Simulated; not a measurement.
# What HF and r²SCAN cost for BSi2H6O2F

BSi2H6O2F (SMILES BO[SiH2]O[SiH2]F) has 12 atoms, and is taken here as neutral and with spin multiplicity 1. A run at the r²SCAN-D4/def2-SVP level (122 basis functions) finished in 2.9 s, on 2 threads of an Arm Neoverse V2. Every run below took under ten seconds.

Neighbour distances include: Si–F 1.60 Å, Si–O 1.61 to 1.62 Å, B–O 1.31 Å, Si–H 1.45 to 1.46 Å. Single points, computed with an electronic-structure code. Hardware for each run: 2 threads of an Arm Neoverse V2.
- r²SCAN-D4 (def2-SVP, 122 functions; no search from other starts): 2.9 s; energy −857.34885 hartree, HOMO–LUMO gap 5.96 eV
- HF (STO-3G, 44 functions): 0.22 s; energy −844.93186 hartree

No ratio is drawn from the two times, since the runs differ in settings.

The r²SCAN-D4/def2-SVP run was launched with `dft run input.yaml --threads 2 --pin off --max-ram 5220MiB --events-out events.jsonl --progress --plain --runs-dir runs`.

Times are wall-clock times, each measured once on a shared host, where other jobs can slow it. The times of the program are those of a development build of December 2026. Unless noted, its times include a search for a lower state from other starts. The results hold for the settings shown, and need not be converged.
